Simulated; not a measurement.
The cost of calculations on CH4B2FGa

CH4B2FGa has 9 atoms, and is taken here as neutral and with spin multiplicity 1. A run at the CCSD(T)/def2-TZVPP level (228 basis functions) needed 2.2 min, on 4 threads of an Arm Neoverse V1. Every run below took under five minutes.

Neighbour distances include: Ga–B 2.19 Å, B–F 1.32 Å, B–C 1.51 to 1.62 Å, B–B 1.70 Å. Single points, computed with an electronic-structure code. Each one ran with 4 threads of an Arm Neoverse V1.

Method     Basis                       Energy (hartree)  Correlation energy (hartree)  HOMO–LUMO gap (eV)  Dipole (D)  Wall time  Notes
LDA        def2-TZVPP (228 functions)  −2110.40637       –                             3.06                –           1.2 s
BLYP-D4    def2-TZVPP (228 functions)  −2115.03723       –                             3.10                –           2.2 s
B97M-V     def2-TZVPP (228 functions)  −2114.62525       –                             3.44                –           8.5 s
r²SCAN-D4  def2-TZVPP (228 functions)  −2114.89278       –                             3.52                0.20        5.0 s      also forces
BHLYP-D4   def2-TZVPP (228 functions)  −2114.89580       –                             6.49                –           3.2 s
HSE06-D4   def2-TZVPP (228 functions)  −2114.53026       –                             4.11                –           3.1 s
PBE0-D4    def2-TZVPP (228 functions)  −2114.54140       –                             4.87                –           2.8 s
B2PLYP     def2-TZVPP (228 functions)  −2114.49108       –                             –                   –           5.5 s      13 frozen orbitals
MP2        def2-QZVPP (437 functions)  −2113.51266       −1.13693                      –                   –           22 s       13 frozen orbitals
RPA@PBE    def2-TZVPP (228 functions)  −2113.60813       −1.34799                      –                   –           5.0 s      13 frozen orbitals
CCSD(T)    def2-TZVPP (228 functions)  −2113.22908       −0.90157                      –                   –           2.2 min    13 frozen orbitals

With matching settings and hardware, B2PLYP/def2-TZVPP took about 4.6 times as long as LDA/def2-TZVPP, RPA@PBE/def2-TZVPP about 4.1 times and CCSD(T)/def2-TZVPP about 110 times. No ratio to LDA/def2-TZVPP is drawn for r²SCAN-D4/def2-TZVPP or MP2/def2-QZVPP, since the runs differ in settings.

The CCSD(T)/def2-TZVPP run was launched with:
    dft run in.yaml --threads 4 --pin off --events-out ev --progress --plain --max-ram 10444MiB

Times are wall-clock times, each measured once on a host shared with other jobs, which makes it rough. The program was a development build of December 2026, and later builds may differ in speed. Unless noted, its times include a search for a lower state from other starts. The results hold for the settings shown, and need not be converged.
